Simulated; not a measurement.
What B2PLYP and B2GP-PLYP cost for BSiNH5F

BSiNH5F has 9 atoms, and is taken here with a charge of +1 and with spin multiplicity 2. A run at the B2GP-PLYP/def2-TZVPP level (205 basis functions) finished in 25 s, on 2 threads of an Intel Xeon Platinum 8488C (Sapphire Rapids).

Neighbour distances include: Si–F 1.61 Å, Si–N 1.70 Å, B–Si 2.01 Å, Si–H 1.48 Å. Single point with forces, computed with an electronic-structure code. Settings: 6-31G (50 functions); unrestricted; density fitting. B2PLYP (8 frozen orbitals) took 1.9 s on 2 threads of an Intel Xeon Platinum 8488C (Sapphire Rapids). Result: energy −471.14664 hartree.

Another geometry was used too. Neighbour distances include: Si–F 1.68 Å, Si–N 1.56 Å, B–Si 1.90 Å, Si–H 1.52 Å. The geometry need not be a minimum. Single point with forces, computed with an electronic-structure code. Settings: def2-TZVPP (205 functions); unrestricted; density fitting. B2GP-PLYP (8 frozen orbitals) took 25 s on 2 threads of an Intel Xeon Platinum 8488C (Sapphire Rapids). Result: energy −471.28777 hartree.

The B2GP-PLYP/def2-TZVPP run was launched with:
    dft run in.yaml --threads 2 --pin off --events-out ev --progress --plain --max-ram 4352MiB

Each time is the wall time of a single run on a host shared with other jobs, which makes it rough. The times of the program are those of a development build of December 2026. Unless noted, its times include a search for a lower state from other starts. The results hold for the settings shown, and need not be converged.
